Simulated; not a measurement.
# How long does r²SCAN take for NaBNH3O?

NaBNH3O has 7 atoms, and is taken here as neutral and with spin multiplicity 1. A run at the r²SCAN-D4/def2-SVP level (72 basis functions) finished in 4.8 s, on 1 thread of an AMD EPYC (Zen 3). Every run below took under ten seconds.

Neighbour distances: Na–N 2.05 Å, B–O 1.19 Å, N–H 1.01 Å, B–H 1.15 Å. No bond of normal length joins BHO and NaNH2, which come within 2.46 Å. Single points, computed with an electronic-structure code. Hardware for each run: 1 thread of an AMD EPYC (Zen 3).

| Method | Basis | Energy (hartree) | Wall time | Notes |
| --- | --- | --- | --- | --- |
| r²SCAN-D4 | def2-SVP (72 functions) | −318.63739 | 4.8 s | no search from other starts |
| HF | STO-3G (27 functions) | −313.51644 | 1.2 s |  |

No cost ratio is given, since the runs differ in settings.

The r²SCAN-D4/def2-SVP run was launched with `dft run input.yaml --threads 1 --pin off --max-ram 2610MiB --events-out events.jsonl --progress --plain --runs-dir runs`.

Each time is the wall time of a single run on a host shared with other jobs, which makes it rough. The program was a development build of December 2026, and later builds may differ in speed. Unless noted, its times include a search for a lower state from other starts. Results belong to these settings; their convergence is not shown here.
